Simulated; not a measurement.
# Timings for Al2SnAsH2: HF and r²SCAN

Al2SnAsH2 (SMILES [Sn]#[As]1[AlH][AlH]1) has 6 atoms, and is taken here as neutral and with spin multiplicity 2. A run at the r²SCAN-D4/def2-SVP level (104 basis functions) took 11 s, on 2 threads of an Intel Xeon Platinum 8259CL (Cascade Lake).

Neighbour distances: Sn–As 2.44 Å, Al–As 2.55 to 2.56 Å, Al–Al 2.55 Å, Al–H 1.66 Å. Single points, computed with an electronic-structure code. Settings: unrestricted. Each one ran with 2 threads of an Intel Xeon Platinum 8259CL (Cascade Lake).

| Method | Basis | Energy (hartree) | Wall time | Notes |
| --- | --- | --- | --- | --- |
| r²SCAN-D4 | def2-SVP (104 functions) | −2935.81612 | 11 s | no search from other starts; core potential |
| HF | STO-3G (65 functions) | −8651.63417 | 9.3 s |  |

No ratio is drawn from the two times, since the runs differ in settings.

The r²SCAN-D4/def2-SVP run was launched with `dft run input.yaml --threads 2 --pin off --max-ram 4350MiB --events-out events.jsonl --progress --plain --runs-dir runs`.

Times are wall-clock times, each measured once on a host shared with other jobs, which makes it rough. The times of the program are those of a development build of December 2026. Unless noted, its times include a search for a lower state from other starts. The results hold for the settings shown, and need not be converged.
